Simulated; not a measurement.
# AlSiH3OF2 at 2 levels of theory: results, times and hardware

AlSiH3OF2 has 8 atoms, and is taken here as neutral and with spin multiplicity 1. A run at the r²SCAN-D4/def2-SVP level (93 basis functions) needed 5.4 s, on 1 thread of an AMD EPYC (Zen 3). Every run below took under ten seconds.

Neighbour distances: Al–Si 2.38 Å, Al–F 1.68 to 1.70 Å, Si–H 1.52 Å, O–H 0.96 to 0.97 Å. No bond of normal length joins AlSiHF2 and H2O, which come within 1.99 Å. Single points, computed with an electronic-structure code. Each one ran with 1 thread of an AMD EPYC (Zen 3).

| Method | Basis | Energy (hartree) | HOMO–LUMO gap (eV) | Wall time | Notes |
| --- | --- | --- | --- | --- | --- |
| r²SCAN-D4 | def2-SVP (93 functions) | −808.18116 | 2.54 | 5.4 s | no search from other starts |
| HF | STO-3G (36 functions) | −796.26699 | – | 0.87 s |  |

No ratio is drawn from the two times, since the runs differ in settings.

The r²SCAN-D4/def2-SVP run was launched with `dft run input.yaml --threads 1 --pin off --max-ram 2610MiB --events-out events.jsonl --progress --plain --runs-dir runs`.

Times are wall-clock times, each measured once on a host shared with other jobs, which makes it rough. The times of the program are those of a development build of December 2026. Unless noted, its times include a search for a lower state from other starts. The results hold for the settings shown, and need not be converged.
